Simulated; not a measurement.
# ZnBSi2H7 at 2 levels of theory: results, times and hardware

ZnBSi2H7 (SMILES [BH3-][Si+]([SiH3])[ZnH]) has 11 atoms, and is taken here as neutral and with spin multiplicity 1. A run at the r²SCAN-D4/def2-SVP level (116 basis functions) needed 3.0 s, on 2 threads of an Arm Neoverse V1.

Neighbour distances include: Zn–Si 2.43 Å, Si–Si 2.35 Å, B–Si 1.98 Å, Zn–H 1.60 Å. Single points, run with an electronic-structure code. Hardware for each run: 2 threads of an Arm Neoverse V1.

| Method | Basis | Energy (hartree) | Wall time | Notes |
| --- | --- | --- | --- | --- |
| r²SCAN-D4 | def2-SVP (116 functions) | −2386.79536 | 3.0 s | no search from other starts |
| HF | STO-3G (48 functions) | −2356.82934 | 2.5 s |  |

No cost ratio is given, since the runs differ in settings.

The r²SCAN-D4/def2-SVP run was launched with `dft run input.yaml --threads 2 --pin off --max-ram 4350MiB --events-out events.jsonl --progress --plain --runs-dir runs`.

Times are wall-clock times, each measured once on a shared host, where other jobs can slow it. The times of the program are those of a development build of December 2026. Unless noted, its times include a search for a lower state from other starts. Results belong to these settings; their convergence is not shown here.
